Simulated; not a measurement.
# CH2AlBrSi at 2 levels of theory: results, times and hardware

CH2AlBrSi (SMILES [Si]=[CH][AlH][Br]) has 6 atoms, and is taken here as neutral and with spin multiplicity 1. A run at the CCSD(T)/def2-TZVP level (165 basis functions) took 49 s, on 2 threads of an Arm Neoverse V1. Every run below took under a minute.

Neighbour distances include: Al–Br 2.26 Å, Si–C 1.69 Å, Al–C 1.93 Å, Al–H 1.58 Å. Single points, computed with an electronic-structure code. Each run used 2 threads of an Arm Neoverse V1.

| Method | Basis | Energy (hartree) | Correlation energy (hartree) | HOMO–LUMO gap (eV) | Dipole (D) | Wall time | Notes |
| --- | --- | --- | --- | --- | --- | --- | --- |
| PBE0 | def2-TZVPD (198 functions) | −3144.83698 | – | 4.67 | 2.27 | 8.7 s | also forces |
| CCSD(T) | def2-TZVP (165 functions) | −3142.99520 | −0.65524 | – | – | 49 s | 20 frozen orbitals |

No cost ratio is given, since the runs differ in settings.

The CCSD(T)/def2-TZVP run was launched with `dft run input.yaml --threads 2 --pin off --max-ram 4350MiB --events-out events.jsonl --progress --plain --runs-dir runs`.

Times are wall-clock times, each measured once on a host shared with other jobs, which makes it rough. The program was a development build of December 2026, and later builds may differ in speed. Unless noted, its times include a search for a lower state from other starts. The results hold for the settings shown, and need not be converged.
